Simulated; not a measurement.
# What HF and r²SCAN cost for CH6AlSSi

CH6AlSSi (SMILES [CH3][Al]([SiH2+])[SH]) has 10 atoms, and is taken here with a charge of +1 and with spin multiplicity 1. A run at the r²SCAN-D4/def2-SVP level (98 basis functions) took 1.9 s, on 2 threads of an Arm Neoverse V1.

Neighbour distances include: Al–S 2.28 Å, Al–Si 2.46 Å, Al–C 1.96 Å, S–H 1.33 Å. Single points, computed with an electronic-structure code. Hardware for each run: 2 threads of an Arm Neoverse V1.
- r²SCAN-D4 (def2-SVP, 98 functions; no search from other starts): 1.9 s; energy −971.15059 hartree
- HF (STO-3G, 38 functions): 0.16 s; energy −958.54843 hartree

No ratio is drawn from the two times, since the runs differ in settings.

The r²SCAN-D4/def2-SVP run was launched with `dft run input.yaml --threads 2 --pin off --max-ram 4350MiB --events-out events.jsonl --progress --plain --runs-dir runs`.

Each time is the wall time of a single run on a shared host, where other jobs can slow it. The times of the program are those of a development build of December 2026. Unless noted, its times include a search for a lower state from other starts. The results hold for the settings shown, and need not be converged.
